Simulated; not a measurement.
# Mg2O2: results and run times by method

Mg2O2 has 4 atoms, and is taken here with a charge of −1 and with spin multiplicity 4, which need not be its ground state. A run at the CCSD(T)/def2-TZVPPD level (150 basis functions) finished in 53 s, on 4 threads of an Arm Neoverse V2, building on an earlier run. Every run below took under a minute.

Neighbour distances: Mg–Mg 2.91 Å, Mg–O 1.92 Å. Single points, computed with an electronic-structure code. Settings: unrestricted; no search from other starts. Each run used 4 threads of an Arm Neoverse V2.

| Method | Basis | Energy (hartree) | Correlation energy (hartree) | Wall time | Notes |
| --- | --- | --- | --- | --- | --- |
| PBE-D4 | def2-TZVPD (150 functions) | −550.33612 | – | 1.8 s | started from an earlier run |
| revPBE-D4 | def2-TZVPD (150 functions) | −550.60292 | – | 1.9 s | started from an earlier run |
| r²SCAN-D4 | def2-TZVPD (150 functions) | −550.61307 | – | 4.1 s | started from an earlier run |
| HF | STO-3G (28 functions) | −541.55024 | – | 0.10 s |  |
| B3LYP-D4 | def2-TZVPD (150 functions) | −550.77292 | – | 3.0 s | started from an earlier run |
| PBE0-D4 | def2-TZVPD (150 functions) | −550.35298 | – | 2.7 s | started from an earlier run |
| ωB97M-V | def2-TZVPD (150 functions) | −550.64685 | – | 20 s | started from an earlier run |
| B2PLYP | def2-TZVPD (150 functions) | −550.50322 | – | 4.2 s | 4 frozen orbitals; started from an earlier run |
| MP2 | def2-TZVPD (150 functions) | −549.89734 | −0.83730 | 2.3 s | 4 frozen orbitals; started from an earlier run |
| RPA@PBE | def2-TZVPD (150 functions) | −550.33363 | −1.33892 | 3.3 s | 4 frozen orbitals; started from an earlier run |
| CCSD(T) | def2-TZVPPD (150 functions) | −549.95029 | −0.89025 | 53 s | 4 frozen orbitals; started from an earlier run |

No ratio to PBE-D4/def2-TZVPD is drawn for the higher levels, because of different settings or a start from an earlier run. The highest filled level lies above zero in at least one run, where the extra charge is then held only by the finite basis. The T1 diagnostic reaches 0.046, so coupled cluster is less dependable here than usual.

The CCSD(T)/def2-TZVPPD run was launched with `dft run in.yaml --threads 4 --pin off --events-out ev --progress --plain --max-ram 3916MiB`.

Times are wall-clock times, each measured once on a host shared with other jobs, which makes it rough. The times of the program are those of a development build of December 2026. Results belong to these settings; their convergence is not shown here.
